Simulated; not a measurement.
# What PBE and CCSDT(Q) cost for MoN

MoN has 2 atoms, and is taken here as neutral and with spin multiplicity 6, which need not be its ground state. A run at the CCSDT(Q)/def2-TZVPP level (87 basis functions) finished in 39 s, on one NVIDIA H100 GPU and 2 threads of an AMD EPYC 7R13 (Zen 3). Every run below took under five minutes.

Neighbour distances: Mo–N 1.83 Å. Single points, computed with an electronic-structure code. Settings: unrestricted; core potential.

| Method | Basis | Energy (hartree) | Correlation energy (hartree) | Wall time | Hardware | Notes |
| --- | --- | --- | --- | --- | --- | --- |
| BLYP | def2-QZVPP (138 functions) | −122.77637 | – | 29 s | 1 × NVIDIA H100 + 2 threads, AMD EPYC 7R13 (Zen 3) |  |
| PBE | def2-QZVPP (138 functions) | −122.77078 | – | 29 s | 1 × NVIDIA H100 + 2 threads, AMD EPYC 7R13 (Zen 3) |  |
| B97M-V | def2-QZVPP (138 functions) | −122.79768 | – | 49 s | 1 × NVIDIA H100 + 2 threads, AMD EPYC 7R13 (Zen 3) |  |
| r²SCAN | def2-QZVPP (138 functions) | −122.81962 | – | 12 s | 1 × NVIDIA H100 + 2 threads, AMD EPYC 7R13 (Zen 3) |  |
| HF | def2-QZVPP (138 functions) | −121.92241 | – | 20 s | 1 thread, AMD EPYC 7R13 (Zen 3) |  |
| B3LYP | def2-QZVPP (138 functions) | −122.82233 | – | 16 s | 1 × NVIDIA H100 + 2 threads, AMD EPYC 7R13 (Zen 3) |  |
| PBE0 | def2-QZVPP (138 functions) | −122.72899 | – | 15 s | 1 × NVIDIA H100 + 2 threads, AMD EPYC 7R13 (Zen 3) |  |
| ωB97M-V | def2-QZVPP (138 functions) | −122.68053 | – | 17 s | 1 × NVIDIA H100 + 2 threads, AMD EPYC 7R13 (Zen 3) |  |
| B2PLYP | def2-QZVPP (138 functions) | −122.58251 | – | 26 s | 1 × NVIDIA H100 + 2 threads, AMD EPYC 7R13 (Zen 3) | 5 frozen orbitals |
| MP2 | def2-mTZVP (52 functions) | −122.20128 | −0.29513 | 4.1 s | 1 thread, Arm Neoverse V1 | 1 frozen orbital; also forces |
| RPA@PBE | def2-TZVPP (87 functions) | −122.39299 | −0.52842 | 17 s | 1 thread, AMD EPYC 7R13 (Zen 3) | 5 frozen orbitals |
| CCSD(T) | def2-QZVPP (138 functions) | −122.25547 | −0.33306 | 79 s | 1 × NVIDIA H100 + 2 threads, AMD EPYC 7R13 (Zen 3) | 5 frozen orbitals |
| CCSDT(Q) | def2-TZVPP (87 functions) | −122.25538 | −0.33719 | 39 s | 1 × NVIDIA H100 + 2 threads, AMD EPYC 7R13 (Zen 3) | 5 frozen orbitals |

No ratio to PBE/def2-QZVPP is drawn for the higher levels, because of different hardware or settings or searches for a lower state. ⟨S²⟩ of the unrestricted determinant reaches 9.46, against 8.75 for a pure spin state. The T1 diagnostic reaches 0.099, so coupled cluster is less dependable here than usual.

The CCSDT(Q)/def2-TZVPP run was launched with `dft run in.yaml --threads 2 --pin off --events-out ev --progress --plain --max-ram 24576MiB --backend cuda --devices 0, --max-vram 18GiB`.

Times are wall-clock times, each measured once on a host shared with other jobs, which makes it rough. Other jobs may have used the GPU too. The times of the program are those of a development build of December 2026. Unless noted, its times include a search for a lower state from other starts. The results hold for the settings shown, and need not be converged.
